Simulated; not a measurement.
# Timings for Al2H3Br: PBE, CCSD(T) and more

Al2H3Br has 6 atoms, and is taken here as neutral and with spin multiplicity 1. A run at the CCSD(T)/def2-TZVPP level (174 basis functions) took 48 s, on 2 threads of an Arm Neoverse V1. Every run below took under a minute.

Neighbour distances: Al–Br 2.45 to 2.65 Å, Al–Al 2.50 Å, Al–H 1.58 to 1.59 Å. Single points, computed with an electronic-structure code. Settings: def2-TZVPP (174 functions). Each run used 2 threads of an Arm Neoverse V1.
- PBE-D4: 2.5 s; energy −3060.19985 hartree
- r²SCAN-D4: 6.0 s; energy −3060.79173 hartree
- B3LYP-D4: 3.6 s; energy −3060.94695 hartree
- PBE0-D4: 3.6 s; energy −3060.33741 hartree, HOMO–LUMO gap 4.55 eV
- ωB97M-V: 14 s; energy −3060.67543 hartree
- CCSD(T) (19 frozen orbitals): 48 s; energy −3058.53343 hartree, correlation energy −0.48601 hartree

At the same numerical settings on the same kind of machine, r²SCAN-D4 took about 2.4 times as long as PBE-D4, ωB97M-V about 5.5 times and CCSD(T) about 19 times.

The CCSD(T) run was launched with `dft run in.yaml --threads 2 --pin off --events-out ev --progress --plain --max-ram 4352MiB`.

Each time is the wall time of a single run on a host shared with other jobs, which makes it rough. The times of the program are those of a development build of December 2026. Unless noted, its times include a search for a lower state from other starts. Results belong to these settings; their convergence is not shown here.
